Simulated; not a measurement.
# C3H8BF at 3 levels of theory: results, times and hardware

C3H8BF (SMILES BC(C)CF) has 13 atoms, and is taken here as neutral and with spin multiplicity 1. A run at the CCSD(T)/def2-SVP level (110 basis functions) took 13 s, on 2 threads of an Arm Neoverse V2. Every run below took under a minute.

Neighbour distances include: C–F 1.39 Å, C–C 1.52 to 1.53 Å, B–C 1.55 Å, C–H 1.10 to 1.13 Å. Single points, run with an electronic-structure code. Each one ran with 2 threads of an Arm Neoverse V2.

| Method | Basis | Energy (hartree) | Correlation energy (hartree) | Wall time | Notes |
| --- | --- | --- | --- | --- | --- |
| MP2 | def2-TZVPP (267 functions) | −243.32755 | −0.87323 | 6.9 s | 5 frozen orbitals |
| CCSD(T) | def2-SVP (110 functions) | −242.94723 | −0.77301 | 13 s | 5 frozen orbitals |

No ratio is drawn from the two times, since the runs differ in settings.

Another geometry was used too. Neighbour distances include: C–F 1.38 Å, C–C 1.53 Å, B–C 1.58 Å, C–H 1.09 to 1.10 Å. Single point, computed with an electronic-structure code. Settings: def2-SVP (110 functions); no search from other starts. r²SCAN-D4 took 2.0 s on 2 threads of an Arm Neoverse V2. Result: energy −243.46616 hartree, HOMO–LUMO gap 5.54 eV.

The CCSD(T)/def2-SVP run was launched with `dft run input.yaml --threads 2 --pin off --max-ram 5220MiB --events-out events.jsonl --progress --plain --runs-dir runs`.

Times are wall-clock times, each measured once on a host shared with other jobs, which makes it rough. The program was a development build of December 2026, and later builds may differ in speed. Unless noted, its times include a search for a lower state from other starts. Results belong to these settings; their convergence is not shown here.
